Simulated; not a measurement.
# CH6AlNSeSi at 12 levels of theory: results, times and hardware

CH6AlNSeSi (SMILES C[Si]1(N)[AlH][Se]1) has 11 atoms, and is taken here as neutral and with spin multiplicity 1. A run at the CCSD(T)/def2-TZVPP level (278 basis functions) finished in 7.4 min, on 4 threads of an Intel Xeon at 2.5 GHz. Every run below took under ten minutes.

Neighbour distances include: Si–Se 2.39 Å, Al–Se 2.30 Å, Al–Si 2.34 Å, Si–N 1.71 Å. Single points, run with an electronic-structure code. Hardware for each run: 4 threads of an Intel Xeon at 2.5 GHz.

| Method | Basis | Energy (hartree) | Correlation energy (hartree) | HOMO–LUMO gap (eV) | Dipole (D) | Wall time | Notes |
| --- | --- | --- | --- | --- | --- | --- | --- |
| BLYP-D4 | def2-TZVPP (278 functions) | −3030.10128 | – | 2.78 | – | 15 s |  |
| revPBE-D4 | def2-TZVPP (278 functions) | −3029.77693 | – | 2.80 | – | 14 s |  |
| B97M-V | def2-TZVPP (278 functions) | −3029.51741 | – | 3.09 | – | 28 s |  |
| r²SCAN-D4 | def2-TZVPP (278 functions) | −3029.97714 | – | 3.14 | 2.11 | 22 s | also forces |
| HF | aug-pcseg-2 (389 functions) | −3026.65668 | – | – | 2.45 | 34 s | also forces |
| BHLYP-D4 | def2-TZVPP (278 functions) | −3030.03319 | – | 6.08 | – | 18 s |  |
| HSE06-D4 | def2-TZVPP (278 functions) | −3029.45467 | – | 3.68 | – | 21 s |  |
| PBE0-D4 | def2-TZVPP (278 functions) | −3029.46997 | – | 4.43 | – | 19 s |  |
| B2PLYP | def2-TZVPP (278 functions) | −3029.39062 | – | – | – | 33 s | 21 frozen orbitals |
| MP2 | def2-QZVPP (523 functions) | −3027.91163 | −1.19659 | – | – | 91 s | 21 frozen orbitals |
| RPA@PBE | def2-TZVPP (278 functions) | −3027.97390 | −1.39340 | – | – | 17 s | 21 frozen orbitals |
| CCSD(T) | def2-TZVPP (278 functions) | −3027.57597 | −0.92812 | – | – | 7.4 min | 21 frozen orbitals |

With matching settings and hardware, B2PLYP/def2-TZVPP took about 1.2 times as long as B97M-V/def2-TZVPP, RPA@PBE/def2-TZVPP about 0.59 times and CCSD(T)/def2-TZVPP about 16 times. A ratio under one can come from fewer iterations or a quieter host. No ratio to B97M-V/def2-TZVPP is drawn for MP2/def2-QZVPP, since the runs differ in settings.

The CCSD(T)/def2-TZVPP run was launched with `dft run in.yaml --threads 4 --pin off --events-out ev --progress --plain --max-ram 10444MiB`.

Each time is the wall time of a single run on a host shared with other jobs, which makes it rough. The times of the program are those of a development build of December 2026. Unless noted, its times include a search for a lower state from other starts. The results hold for the settings shown, and need not be converged.
